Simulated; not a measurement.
CH2NaPSn at 2 levels of theory: results, times and hardware

CH2NaPSn (SMILES [Na][P]1[CH]=[SnH]1) has 6 atoms, and is taken here as neutral and with spin multiplicity 1. A run at the r²SCAN-D4/def2-SVP level (83 basis functions) finished in 1.8 s, on 2 threads of an Arm Neoverse V2. Every run below took under ten seconds.

Neighbour distances include: Sn–P 2.56 Å, Sn–C 2.22 Å, Na–P 2.57 Å, C–P 1.67 Å. Single points, computed with an electronic-structure code. Each one ran with 2 threads of an Arm Neoverse V2.

Method     Basis                    Energy (hartree)  Wall time  Notes
r²SCAN-D4  def2-SVP (83 functions)  −757.00365        1.8 s      no search from other starts; core potential
HF         STO-3G (52 functions)    −6498.49828       0.38 s

No ratio is drawn from the two times, since the runs differ in settings.

The r²SCAN-D4/def2-SVP run was launched with:
    dft run input.yaml --threads 2 --pin off --max-ram 4350MiB --events-out events.jsonl --progress --plain --runs-dir runs

Each time is the wall time of a single run on a shared host, where other jobs can slow it. The program was a development build of December 2026, and later builds may differ in speed. Unless noted, its times include a search for a lower state from other starts. Results belong to these settings; their convergence is not shown here.
